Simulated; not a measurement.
# C2H4FNOSi: results and run times by method

C2H4FNOSi (SMILES OC1([SiH3])N=C1F) has 10 atoms, and is taken here as neutral and with spin multiplicity 1. A run at the CCSD(T)/def2-TZVPP level (253 basis functions) took 3.2 min, on 4 threads of an Arm Neoverse V2. Every run below took under five minutes.

Neighbour distances include: Si–C 1.89 Å, C–F 1.31 Å, C–O 1.37 Å, C–N 1.24 to 1.61 Å. Single points, run with an electronic-structure code. Each run used 4 threads of an Arm Neoverse V2.

| Method | Basis | Energy (hartree) | Correlation energy (hartree) | HOMO–LUMO gap (eV) | Dipole (D) | Wall time | Notes |
| --- | --- | --- | --- | --- | --- | --- | --- |
| LDA | def2-TZVPP (253 functions) | −594.49779 | – | 4.79 | – | 1.2 s |  |
| revPBE-D4 | def2-TZVPP (253 functions) | −597.85008 | – | 4.91 | – | 2.0 s |  |
| B97M-V | def2-TZVPP (253 functions) | −597.83309 | – | 5.55 | – | 8.0 s |  |
| r²SCAN-D4 | def2-TZVPP (253 functions) | −597.79821 | – | 5.38 | 1.49 | 4.7 s | also forces |
| HSE06-D4 | def2-TZVPP (253 functions) | −597.50797 | – | 6.57 | – | 3.2 s |  |
| PBE0-D4 | def2-TZVPP (253 functions) | −597.52906 | – | 7.36 | – | 2.9 s |  |
| r²SCAN0-D4 | def2-TZVPP (253 functions) | −597.74680 | – | 7.69 | – | 5.5 s |  |
| B2PLYP | def2-TZVPP (253 functions) | −597.64403 | – | – | – | 6.0 s | 10 frozen orbitals |
| MP2 | def2-QZVPP (475 functions) | −597.01302 | −1.20561 | – | – | 21 s | 10 frozen orbitals |
| RPA@PBE | def2-TZVPP (253 functions) | −597.46631 | −1.75824 | – | – | 5.5 s | 10 frozen orbitals |
| CCSD(T) | def2-TZVPP (253 functions) | −596.97597 | −1.19111 | – | – | 3.2 min | 10 frozen orbitals |

With matching settings and hardware, B2PLYP/def2-TZVPP took about 5.0 times as long as LDA/def2-TZVPP, RPA@PBE/def2-TZVPP about 4.6 times and CCSD(T)/def2-TZVPP about 160 times. No ratio to LDA/def2-TZVPP is drawn for r²SCAN-D4/def2-TZVPP or MP2/def2-QZVPP, since the runs differ in settings.

The CCSD(T)/def2-TZVPP run was launched with `dft run in.yaml --threads 4 --pin off --events-out ev --progress --plain --max-ram 10444MiB`.

Times are wall-clock times, each measured once on a host shared with other jobs, which makes it rough. The times of the program are those of a development build of December 2026. Unless noted, its times include a search for a lower state from other starts. Results belong to these settings; their convergence is not shown here.
